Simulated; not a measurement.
# CH6BISi at 2 levels of theory: results, times and hardware

CH6BISi (SMILES [BH3-][Si+](C)I) has 10 atoms, and is taken here as neutral and with spin multiplicity 1. A run at the r²SCAN-D4/def2-SVP level (102 basis functions) took 1.6 s, on 2 threads of an Intel Xeon at 2.7 GHz. Every run below took under ten seconds.

Neighbour distances include: Si–I 2.51 Å, Si–C 1.91 Å, B–Si 1.95 Å, C–H 1.09 Å. Single points, computed with an electronic-structure code. Each one ran with 2 threads of an Intel Xeon at 2.7 GHz.

| Method | Basis | Energy (hartree) | Wall time | Notes |
| --- | --- | --- | --- | --- |
| r²SCAN-D4 | def2-SVP (102 functions) | −653.65699 | 1.6 s | no search from other starts; core potential |
| HF | STO-3G (52 functions) | −7201.56959 | 0.51 s |  |

No ratio is drawn from the two times, since the runs differ in settings.

The r²SCAN-D4/def2-SVP run was launched with `dft run input.yaml --threads 2 --pin off --max-ram 4350MiB --events-out events.jsonl --progress --plain --runs-dir runs`.

Each time is the wall time of a single run on a host shared with other jobs, which makes it rough. The program was a development build of December 2026, and later builds may differ in speed. Unless noted, its times include a search for a lower state from other starts. Results belong to these settings; their convergence is not shown here.
